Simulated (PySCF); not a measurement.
EuOF at 2 levels of theory: results, times and hardware

EuOF has 3 atoms, and is taken here as neutral and with spin multiplicity 1. A run at the M06-L level (61 basis functions) finished in 1.8 s in PySCF, on 2 threads of an Arm Neoverse V2, building on an earlier run.

Neighbour distances: Eu–F 2.06 Å, Eu–O 1.85 Å. Single points with forces, run with PySCF 2.14.0. Settings: Eu lcecp-1-SVP with ECP52, O def2-SVP, F def2-SVP (61 functions); density fitting; 6 f electrons in the core, outside the multiplicity; started from an earlier run. Each one ran with 2 threads of an Arm Neoverse V2.

Method  Energy (hartree)  HOMO–LUMO gap (eV)  Dipole (D)  Wall time
BP86    −210.40531        2.61                6.94        1.5 s
M06-L   −210.31606        3.23                7.43        1.8 s

No ratio is drawn from the two times, because of a start from an earlier run.

The M06-L run was launched with:
    OMP_NUM_THREADS=2 python run.py

Each time is the wall time of a single run on a host shared with other jobs, which makes it rough. The results hold for the settings shown, and need not be converged.
